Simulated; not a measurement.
# What PBEsol and r²SCAN cost for Ba8Hf7CrO24

The system is a supercell of composition Ba8Hf7CrO24 with a charge of +1 per cell. A run at the r²SCAN level (40 atoms, 1×1×1 shifted k mesh) took 5.7 s, on one NVIDIA GB200 GPU and 8 threads of an Arm Neoverse V2. Every run below took under a minute.

Cell: 40 atoms, edges of 8.315 Å, angles of 90°, 14.37 Å³ per atom. Single point with forces, populations and analysis of states, computed with an electronic-structure code. Settings: plane waves to 500 eV with PAW; a 1×1×1 shifted k mesh; spin-polarised; symmetry off. r²SCAN took 5.7 s on one NVIDIA GB200 GPU and 8 threads of an Arm Neoverse V2. Result: gap 0.76 eV, largest force 0.079 eV/Å, net moment 1.00 μB.

Starting cell: 40 atoms, edges of 8.315 Å, angles of 90°, 14.37 Å³ per atom. Its atoms' positions may differ from those above. Relaxation of the atoms, computed with an electronic-structure code. Further output: populations. Settings: plane waves to 420 eV with PAW; a 1×1×1 shifted k mesh; spin-polarised; symmetry off. PBEsol took 18 s on one NVIDIA GB200 GPU and 8 threads of an Arm Neoverse V2. Result: gap 0.21 eV, net moment 1.00 μB.

The r²SCAN run was launched with `dft run in.yaml --threads 8 --pin off --max-ram 118750MiB --runs-dir r --events-out ev --progress --plain --backend cuda --devices 0, --max-vram 170GiB`.

Times are wall-clock times, each measured once on a shared host, where other jobs can slow it. Other jobs may have used the GPU too. The times of the program are those of a development build of December 2026. With spin, its times can include a search for a lower state. Gaps lie between the cell's highest filled and lowest empty level on the k mesh. The 1×1×1 mesh is coarse, and a denser one would cost more. The results hold for the settings shown, and need not be converged.
